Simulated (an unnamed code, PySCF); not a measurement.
# The cost of calculations on C3H11B2NSi

C3H11B2NSi (SMILES BNBC1C[SiH2]C1) has 18 atoms, and is taken here as neutral and with spin multiplicity 1. A run at the CCSD(T)/def2-SVP level (157 basis functions) finished in 36 s in the unnamed code, on 4 threads of an Arm Neoverse V2.

Neighbour distances include: Si–C 1.91 Å, C–C 1.57 to 1.59 Å, B–N 1.42 to 1.43 Å, B–C 1.58 Å. Single points, run with the unnamed code. Each one ran with 4 threads of an Arm Neoverse V2.
- MP2 (def2-TZVPP, 382 functions; 11 frozen orbitals): 11 s; energy −513.93789 hartree, correlation energy −1.04488 hartree
- CCSD(T) (def2-SVP, 157 functions; 11 frozen orbitals): 36 s; energy −513.51416 hartree, correlation energy −0.96667 hartree

No cost ratio is given, since the runs differ in settings.

Another geometry was used too. Neighbour distances include: Si–C 1.91 Å, B–N 1.40 to 1.41 Å, C–C 1.56 Å, B–C 1.58 Å. NMR calculation with field gradients, computed with PySCF 2.14.0 (with in-house routines). Settings: pcSseg-1 (181 functions); density fitting; PBE0. Result: mean C shielding 168.8 ppm, mean H shielding 27.82 ppm, HOMO–LUMO gap 6.69 eV.

Another geometry was used too. Neighbour distances include: Si–C 1.91 Å, C–C 1.55 to 1.56 Å, B–N 1.41 to 1.42 Å, B–C 1.58 Å. Single point, computed with the unnamed code. Settings: def2-SVP (157 functions); no search from other starts. r²SCAN-D4 took 2.5 s on 4 threads of an Arm Neoverse V2. Result: energy −514.48671 hartree.

The CCSD(T)/def2-SVP run was launched with `dft run input.yaml --threads 4 --pin off --max-ram 7830MiB --events-out events.jsonl --progress --plain --runs-dir runs`.

Times are wall-clock times, each measured once on a host shared with other jobs, which makes it rough. The unnamed code was a development build of December 2026, and later builds may differ in speed. Unless noted, its times include a search for a lower state from other starts. Results belong to these settings; their convergence is not shown here.
